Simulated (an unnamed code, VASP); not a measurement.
# What PBE and r²SCAN cost for Zn4S4

The system is a slab of composition Zn4S4. A run at the r²SCAN level (8 atoms, 9×9×1 k mesh) finished in 2.1 h in VASP, with 1 MPI rank on an Intel Xeon.

Starting cell: 8 atoms, edges of 3.849, 5.444 and 19.774 Å, angles of 90°. Relaxation of the atoms, computed with the unnamed code. Settings: plane waves to 420 eV with PAW (an earlier set); an 8×6×1 k mesh; no spin polarisation. PBE result: gap 2.42 eV.

Another structure of this composition: 8 atoms, edges of 3.807, 3.807 and 27.154 Å, angles of 90°, 90° and 120°. Single point with forces and stress, computed with VASP 6.6.1. Settings: plane waves to 440 eV with PAW (S, Zn); a 9×9×1 k mesh; no spin polarisation; symmetry off. r²SCAN took 2.1 h with 1 MPI rank on an Intel Xeon. Result: no gap, largest force 1.713 eV/Å.

The forces show that the atoms are well away from equilibrium. The time of r²SCAN includes a first step with PBE, which took 40 min.

Each step of the r²SCAN run was launched with `mpirun -np 1 vasp_std > vasp.out`.

Each time is the wall time of a single run on a host shared with other jobs, which makes it rough. Gaps lie between the cell's highest filled and lowest empty level on the k mesh. The results hold for the settings shown, and need not be converged.
